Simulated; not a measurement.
# CH7BSiZn: results and run times by method

CH7BSiZn (SMILES C[B]([SiH3])[ZnH]) has 11 atoms, and is taken here as neutral and with spin multiplicity 3, which need not be its ground state. A run at the HSE06/cc-pVTZ-DK level (260 basis functions) finished in 31 s, on 4 threads of an Arm Neoverse V1. Every run below took under a minute.

Neighbour distances include: Zn–B 2.09 Å, B–Si 2.02 Å, B–C 1.56 Å, Zn–H 1.56 Å. Single point, run with an electronic-structure code. Settings: aug-pcseg-2 (384 functions); unrestricted. revPBE took 14 s on 4 threads of an Arm Neoverse V1. Result: energy −2135.81507 hartree.

Another geometry was used too. Neighbour distances include: Zn–B 2.06 Å, B–Si 1.94 Å, B–C 1.63 Å, Zn–H 1.67 Å. No bond of normal length joins CH5BSiZn, H and H, which come within 1.35 Å. The geometry need not be a minimum. Single point with forces, computed with an electronic-structure code. Settings: cc-pVTZ-DK (260 functions); unrestricted. HSE06 took 31 s on 4 threads of an Arm Neoverse V1. Result: energy −2152.51584 hartree, dipole 2.36 D.

The HSE06/cc-pVTZ-DK run was launched with `dft run in.yaml --threads 4 --pin off --events-out ev --progress --plain --max-ram 10444MiB`.

Each time is the wall time of a single run on a host shared with other jobs, which makes it rough. The program was a development build of December 2026, and later builds may differ in speed. Unless noted, its times include a search for a lower state from other starts. Results belong to these settings; their convergence is not shown here.
